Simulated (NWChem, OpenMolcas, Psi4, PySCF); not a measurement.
# C5H6: results and run times by method

C5H6 (SMILES C1=CCC=C1) has 11 atoms, and is taken here as neutral and with spin multiplicity 3, which need not be its ground state. A run at the CCSD(T)/6-31G* level (82 basis functions) finished in PySCF, on 1 thread of an Arm Neoverse V1.

Neighbour distances: C–C 1.34 to 1.49 Å, C–H 1.08 to 1.10 Å. Single points, run with Psi4 1.11. Settings: 6-31G* (82 functions); unrestricted.

| Method | Energy (hartree) | Correlation energy (hartree) | Dipole (D) | Wall time | Hardware | Notes |
| --- | --- | --- | --- | --- | --- | --- |
| PBE | −193.71182 | – | 0.03 | 34 s | 1 thread, Intel Xeon Platinum 8488C (Sapphire Rapids) |  |
| r²SCAN | −193.86025 | – | 0.06 | 69 s | 1 thread, Intel Xeon Platinum 8488C (Sapphire Rapids) |  |
| HF | −192.69005 | – | 0.00 | 4.8 s | 1 thread, Intel Xeon 6975P-C (Granite Rapids) | also forces |
| B3LYP | −193.97806 | – | 0.01 | 25 s | 1 thread, Intel Xeon 6975P-C (Granite Rapids) |  |
| HSE06 | −193.75962 | – | 0.03 | 50 s | 1 thread, Intel Xeon 6975P-C (Granite Rapids) |  |
| ωB97M-V | −193.87435 | – | 0.02 | 4.3 min | 1 thread, Intel Xeon Platinum 8488C (Sapphire Rapids) |  |
| DSD-PBEP86 | −193.51657 | – | – | 23 s | 1 thread, Intel Xeon 6975P-C (Granite Rapids) | 5 frozen orbitals; density fitting for correlation |
| MP2 | −193.28583 | −0.59578 | – | 5.1 s | 1 thread, Intel Xeon 6975P-C (Granite Rapids) | 5 frozen orbitals |
| MP3 | −193.32436 | −0.63431 | – | 9.0 s | 1 thread, Intel Xeon 6975P-C (Granite Rapids) | 5 frozen orbitals |
| CCSD | −193.33574 | −0.64569 | – | 37 s | 1 thread, Intel Xeon 6975P-C (Granite Rapids) | 5 frozen orbitals |

With matching settings and hardware, ωB97M-V took about 3.7 times as long as r²SCAN. No ratio to r²SCAN is drawn for the other higher levels, since the runs differ in hardware and settings. MP2 gives 92 % of the correlation energy of CCSD.

The geometry is the same as above. Single points, computed with PySCF 2.14.0. Settings: 6-31G* (82 functions); unrestricted. Each run used 1 thread of an Arm Neoverse V1.

| Method | Energy (hartree) | Correlation energy (hartree) | Dipole (D) | Notes |
| --- | --- | --- | --- | --- |
| PBE | −193.71182 | – | 0.03 |  |
| r²SCAN | −193.86023 | – | 0.06 |  |
| PBE0 | −193.74321 | – | 0.03 |  |
| CCSD(T) | −193.36105 | −0.67099 | – | 5 frozen orbitals |

The geometry is the same as above. Single points, computed with NWChem 7.3.0. Settings: 6-31G* (82 functions); unrestricted.

| Method | Energy (hartree) | Correlation energy (hartree) | Dipole (D) | Hardware | Notes |
| --- | --- | --- | --- | --- | --- |
| PBE | −193.71182 | – | 0.03 | 1 thread, AMD EPYC 7R43 (Zen 3) |  |
| TPSS | −194.01817 | – | 0.01 | 1 thread, AMD EPYC 7R43 (Zen 3) |  |
| HF | −192.69005 | – | 0.00 | 1 thread, AMD EPYC 9R45 (Zen 5) |  |
| B3LYP | −193.97806 | – | 0.01 | 1 thread, AMD EPYC 7R43 (Zen 3) |  |
| B2PLYP | −193.73932 | – | – | 1 thread, Intel Xeon 6975P-C (Granite Rapids) | 5 frozen orbitals |
| MP2 | −193.28583 | −0.59578 | – | 1 thread, AMD EPYC 9R45 (Zen 5) | 5 frozen orbitals |
| MP3 | −193.32436 | −0.63431 | – | 1 thread, AMD EPYC 7R43 (Zen 3) | 5 frozen orbitals |
| CCSD | −193.33574 | −0.64569 | – | 1 thread, Intel Xeon Platinum 8488C (Sapphire Rapids) | 5 frozen orbitals |

MP2 gives 92 % of the correlation energy of CCSD.

The geometry is the same as above. Single points, computed with OpenMolcas 26.06. Settings: 6-31G* (82 functions); unrestricted. Each one ran with 1 thread of an Arm Neoverse V2.

| Method | Energy (hartree) | Dipole (D) |
| --- | --- | --- |
| PBE | −193.71182 | 0.03 |
| r²SCAN | −193.86023 | 0.06 |
| HF | −192.69005 | 0.00 |
| B3LYP | −193.97806 | 0.01 |

The CCSD(T) run was launched with `OMP_NUM_THREADS=1 python input.py`.

Times are wall-clock times, each measured once on a shared host, where other jobs can slow it. Results belong to these settings; their convergence is not shown here.
